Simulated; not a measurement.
# How long does HSE06 take for B9H10SCl?

B9H10SCl has 21 atoms, and is taken here with a charge of +1 and with spin multiplicity 2. A run at the HSE06-D4/def2-TZVP level (413 basis functions) finished in 20 s, on one NVIDIA H100 GPU and 2 threads of an AMD EPYC 7R13 (Zen 3), building on an earlier run. Every run below took under a minute.

Neighbour distances: B–Cl 1.78 Å, B–S 1.88 to 1.98 Å, B–B 1.73 to 1.92 Å, B–H 1.20 to 1.37 Å. Single points, computed with an electronic-structure code. Settings: def2-TZVP (413 functions); unrestricted; no search from other starts; density fitting. Each run used one NVIDIA H100 GPU and 2 threads of an AMD EPYC 7R13 (Zen 3).

| Method | Energy (hartree) | Wall time | Notes |
| --- | --- | --- | --- |
| PBE-D4 | −1087.26729 | 6.5 s | started from an earlier run |
| HSE06-D4 | −1087.35506 | 20 s | started from an earlier run |
| PBE0-D4 | −1087.38971 | 15 s |  |

No ratio to PBE-D4 is drawn for HSE06-D4 or PBE0-D4, because of different settings or a start from an earlier run.

The starting geometry is the same as above. Geometry optimisation, computed with an electronic-structure code. Settings: def2-SVP (212 functions); unrestricted; no search from other starts. r²SCAN-D4 took 36 s on one NVIDIA H100 GPU and 2 threads of an AMD EPYC 7R13 (Zen 3). Result: energy −1087.25826 hartree.

The HSE06-D4/def2-TZVP run was launched with `dft run in.yaml --threads 2 --pin off --events-out ev --progress --plain --max-ram 32768MiB --backend cuda --devices 0, --max-vram 18GiB`.

Each time is the wall time of a single run on a shared host, where other jobs can slow it. Other jobs may have used the GPU too. The times of the program are those of a development build of December 2026. The results hold for the settings shown, and need not be converged.
